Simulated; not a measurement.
# How long does PBE0 take for As5O6?

As5O6 has 11 atoms, and is taken here as neutral and with spin multiplicity 2. A run at the PBE0-D4/def2-SVP level (244 basis functions) needed 27 s, on 4 threads of an Arm Neoverse V2. Every run below took under a minute.

Neighbour distances: As–As 2.65 Å, As–O 1.72 to 1.93 Å. Single points, computed with an electronic-structure code. Settings: def2-SVP (244 functions); unrestricted; no search from other starts. Each one ran with 4 threads of an Arm Neoverse V2.
- PBE-D4 (started from an earlier run): 12 s; energy −11627.07579 hartree
- r²SCAN-D4 (started from an earlier run): 29 s; energy −11628.92091 hartree
- PBE0-D4: 27 s; energy −11627.33122 hartree

No ratio to PBE-D4 is drawn for r²SCAN-D4 or PBE0-D4, because of different settings or a start from an earlier run.

The PBE0-D4 run was launched with `dft run in.yaml --threads 4 --pin off --events-out ev --progress --plain --max-ram 6963MiB`.

Times are wall-clock times, each measured once on a host shared with other jobs, which makes it rough. The times of the program are those of a development build of December 2026. Results belong to these settings; their convergence is not shown here.
